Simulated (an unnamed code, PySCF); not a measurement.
# Si3H8O2: results and run times by method

Si3H8O2 (SMILES O[SiH2]O[SiH2][SiH3]) has 13 atoms, and is taken here as neutral and with spin multiplicity 1. A run at the CCSD(T)/def2-TZVPP level (300 basis functions) took 2.5 min in the unnamed code, on 4 threads of an Intel Xeon Platinum 8581C (Emerald Rapids).

Neighbour distances: Si–Si 2.35 Å, Si–O 1.63 to 1.64 Å, Si–H 1.48 to 1.49 Å, O–H 0.96 Å. Single points, computed with the unnamed code. Hardware for each run: 4 threads of an Intel Xeon Platinum 8581C (Emerald Rapids).

| Method | Basis | Energy (hartree) | Correlation energy (hartree) | HOMO–LUMO gap (eV) | Dipole (D) | Wall time | Notes |
| --- | --- | --- | --- | --- | --- | --- | --- |
| PBE-D4 | def2-TZVPP (300 functions) | −1023.34404 | – | 5.49 | 1.11 | 2.2 s | also forces |
| r²SCAN-D4 | def2-TZVPP (300 functions) | −1023.81174 | – | 6.06 | 1.12 | 3.7 s | also forces |
| PBE0-D4 | def2-TZVPP (300 functions) | −1023.43770 | – | 7.54 | – | 2.9 s |  |
| ωB97M-V | def2-TZVPP (300 functions) | −1023.83987 | – | 11.35 | 1.11 | 9.5 s | also forces |
| ωB97X-V | def2-TZVPP (300 functions) | −1023.77803 | – | 11.88 | – | 6.5 s |  |
| B2PLYP | def2-TZVPP (300 functions) | −1023.50334 | – | – | – | 4.9 s | 17 frozen orbitals |
| MP2 | def2-QZVPP (564 functions) | −1022.38224 | −0.91493 | – | – | 22 s | 17 frozen orbitals |
| CCSD(T) | def2-TZVPP (300 functions) | −1022.36879 | −0.93721 | – | – | 2.5 min | 17 frozen orbitals |

On like hardware and at like settings, r²SCAN-D4/def2-TZVPP took about 1.7 times as long as PBE-D4/def2-TZVPP, and ωB97M-V/def2-TZVPP about 4.3 times. No ratio to PBE-D4/def2-TZVPP is drawn for the other higher levels, since the runs differ in settings.

Another geometry was used too. Neighbour distances: Si–Si 2.35 Å, Si–O 1.64 to 1.67 Å, Si–H 1.49 to 1.50 Å, O–H 0.96 Å. NMR calculations, computed with PySCF 2.14.0 (with in-house routines). Settings: pcSseg-1 (146 functions); density fitting. Each one ran with 1 thread of an Arm Neoverse V2.

| Method | Mean H shielding (ppm) | HOMO–LUMO gap (eV) |
| --- | --- | --- |
| PBE | 26.95 | 5.89 |
| B3LYP | 27.36 | 7.60 |

The CCSD(T)/def2-TZVPP run was launched with `dft run in.yaml --threads 4 --pin off --events-out ev --progress --plain --max-ram 10444MiB`.

Each time is the wall time of a single run on a shared host, where other jobs can slow it. The unnamed code was a development build of December 2026, and later builds may differ in speed. Unless noted, its times include a search for a lower state from other starts. Results belong to these settings; their convergence is not shown here.
